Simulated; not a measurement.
# CH7B2NS at 3 levels of theory: results, times and hardware

CH7B2NS (SMILES BC#N.[BH3-][SH2+]) has 12 atoms, and is taken here as neutral and with spin multiplicity 1. A run at the HSE06-D3(BJ)/def2-TZVPD level (257 basis functions) finished in 14 s, on 1 thread of an Intel Xeon at 2.7 GHz. Every run below took under a minute.

Neighbour distances include: B–S 1.97 Å, C–N 1.15 Å, B–C 1.52 Å, S–H 1.35 Å. No bond of normal length joins CH2BN and BH5S, which come within 2.25 Å. Single points, computed with an electronic-structure code. Settings: def2-TZVPD (257 functions). Each run used 1 thread of an Intel Xeon at 2.7 GHz.
- HSE06-D3(BJ): 14 s; energy −544.60895 hartree
- r²SCAN0-D3(BJ)-ATM: 15 s; energy −544.81243 hartree
- r²SCANh-D3(BJ): 12 s; energy −544.82433 hartree

The HSE06-D3(BJ) run was launched with `dft run job.yaml --threads 1 --pin off --max-ram 2610MiB --events-out events.jsonl --progress --plain --runs-dir runs`.

Each time is the wall time of a single run on a shared host, where other jobs can slow it. The times of the program are those of a development build of December 2026. Unless noted, its times include a search for a lower state from other starts. Results belong to these settings; their convergence is not shown here.
